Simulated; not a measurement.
# What PBEsol and HSE06 cost for Al31P33

The system is a supercell of composition Al31P33 with a charge of −1 per cell. A run at the HSE06 level (64 atoms, 1×1×1 shifted k mesh) finished in 18 s, on one NVIDIA GB200 GPU and 8 threads of an Arm Neoverse V2. Every run below took under a minute.

Cell: 64 atoms, edges of 10.940 Å, angles of 90°, 20.46 Å³ per atom. Single point with forces, populations and analysis of states, run with an electronic-structure code. Settings: plane waves to 420 eV with PAW; a 1×1×1 shifted k mesh; spin-polarised; symmetry off. HSE06 took 18 s on one NVIDIA GB200 GPU and 8 threads of an Arm Neoverse V2. Result: largest force 0.500 eV/Å.

At one k point in this cell, the results of HSE06 may be off.

Starting cell: 64 atoms, edges of 10.940 Å, angles of 90°, 20.46 Å³ per atom. Its atoms' positions may differ from those above. Relaxation of the atoms, run with an electronic-structure code. Further output: populations. Settings: plane waves to 420 eV with PAW; a 1×1×1 shifted k mesh; spin-polarised; symmetry off. PBEsol took 4.9 s on one NVIDIA GB200 GPU and 8 threads of an Arm Neoverse V2. Result: gap 0.17 eV, net moment 1.00 μB.

The HSE06 run was launched with `dft run in.yaml --threads 8 --pin off --max-ram 118750MiB --runs-dir r --events-out ev --progress --plain --backend cuda --devices 0, --max-vram 170GiB`.

Each time is the wall time of a single run on a shared host, where other jobs can slow it. Other jobs may have used the GPU too. The times of the program are those of a development build of December 2026. With spin, its times can include a search for a lower state. Gaps lie between the cell's highest filled and lowest empty level on the k mesh. The results hold for the settings shown, and need not be converged.
